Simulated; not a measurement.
# Timings for Ge3Cl2: PBE and r²SCAN

The system is a crystal of composition Ge3Cl2. A run at the r²SCAN level (10 atoms, 12×12×2 k mesh) took 1.7 min, on 1 thread of an Intel Xeon Platinum 8259CL (Cascade Lake).

Cell: 10 atoms, space group P-3m1, edges of 4.158, 4.158 and 20.277 Å, angles of 90°, 90° and 120°, 30.36 Å³ per atom. Single points with forces and stress, run with an electronic-structure code. Settings: no spin polarisation. Each run used 1 thread of an Intel Xeon Platinum 8259CL (Cascade Lake).
- PBE (plane waves to 420 eV with PAW; 6×6×1 mesh): 9.7 s; no gap, pressure 0.1 GPa, largest force 0.024 eV/Å
- r²SCAN (plane waves to 500 eV with PAW; 12×12×2 mesh): 1.7 min; gap 0.25 eV, pressure −2.0 GPa, largest force 0.322 eV/Å

No cost ratio is given, since the runs differ in settings.

The r²SCAN run was launched with `dft run input.yaml --threads 1 --pin off --max-ram 2560MiB --backend cpu --events-out ev --progress --plain --runs-dir out`.

Each time is the wall time of a single run on a shared host, where other jobs can slow it. The times of the program are those of a development build of December 2026. Gaps are read on the k mesh, which can miss the band edges. The results hold for the settings shown, and need not be converged.
